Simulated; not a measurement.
# Timings for YIn31O47: PBE, HSE06 and more

The system is a supercell of composition YIn31O47 with a charge of +2 per cell. A run at the HSE06 level (79 atoms, 1×1×1 k mesh) took 77 s, on 8 threads of an Intel Xeon 6975P-C (Granite Rapids). Every run below took under five minutes.

Cell: 79 atoms, edges of 10.289 Å, angles of 90°, 13.79 Å³ per atom. Single points with forces, computed with an electronic-structure code. Settings: no spin polarisation. Each run used 8 threads of an Intel Xeon 6975P-C (Granite Rapids).

| Method | Basis | k mesh | Gap (eV) | Largest force (eV/Å) | Wall time |
| --- | --- | --- | --- | --- | --- |
| PBE | PAW (an earlier set), 420 eV | 1×1×1 shifted | 1.87 | 0.072 | 7.0 s |
| r²SCAN | PAW (an earlier set), 500 eV | 1×1×1 | 1.31 | 0.213 | 7.0 s |
| HSE06 | PAW (an earlier set), 420 eV | 1×1×1 | 2.27 | 0.331 | 77 s |

No ratio to PBE is drawn for r²SCAN or HSE06, since the runs differ in settings.

The HSE06 run was launched with `dft run input.yaml --threads 8 --pin off --max-ram 19783MiB --backend cpu --events-out ev --progress --plain --runs-dir out`.

Each time is the wall time of a single run on a host shared with other jobs, which makes it rough. The times of the program are those of a development build of December 2026. Gaps lie between the cell's highest filled and lowest empty level on the k mesh. Results belong to these settings; their convergence is not shown here.
